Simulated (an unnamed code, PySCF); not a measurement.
What r²SCAN and CCSD(T) cost for C4H8B2

C4H8B2 (SMILES BC=CC(B)=C) has 14 atoms, and is taken here as neutral and with spin multiplicity 1. A run at the CCSD(T)/def2-SVP level (124 basis functions) finished in 10 s in the unnamed code, on 2 threads of an Intel Xeon 6975P-C (Granite Rapids).

Neighbour distances: C–C 1.36 to 1.47 Å, B–C 1.54 to 1.56 Å, C–H 1.09 to 1.10 Å, B–H 1.20 to 1.21 Å. Single points, run with the unnamed code. Hardware for each run: 2 threads of an Intel Xeon 6975P-C (Granite Rapids).

Method   Basis                       Energy (hartree)  Correlation energy (hartree)  Wall time  Notes
MP2      def2-TZVPP (298 functions)  −206.33990        −0.83496                      7.8 s      6 frozen orbitals
CCSD(T)  def2-SVP (124 functions)    −206.06516        −0.78420                      10 s       6 frozen orbitals

No cost ratio is given, since the runs differ in settings.

Another geometry was used too. Neighbour distances: C–C 1.35 to 1.46 Å, B–C 1.53 to 1.55 Å, C–H 1.08 to 1.09 Å, B–H 1.17 Å. NMR calculation with field gradients, computed with PySCF 2.14.0 (with in-house routines). Settings: pcSseg-1 (142 functions); density fitting; PBE0. Result: mean C shielding 24.6 ppm, mean H shielding 24.45 ppm, HOMO–LUMO gap 5.00 eV.

Another geometry was used too. Neighbour distances: C–C 1.35 to 1.46 Å, B–C 1.53 to 1.56 Å, C–H 1.08 to 1.09 Å, B–H 1.17 Å. Single point, computed with the unnamed code. Settings: def2-SVP (124 functions); no search from other starts. r²SCAN-D4 took 2.9 s on 2 threads of an Intel Xeon at 2.7 GHz. Result: energy −206.55714 hartree.

The CCSD(T)/def2-SVP run was launched with:
    dft run input.yaml --threads 2 --pin off --max-ram 5220MiB --events-out events.jsonl --progress --plain --runs-dir runs

Times are wall-clock times, each measured once on a shared host, where other jobs can slow it. The unnamed code was a development build of December 2026, and later builds may differ in speed. Unless noted, its times include a search for a lower state from other starts. The results hold for the settings shown, and need not be converged.
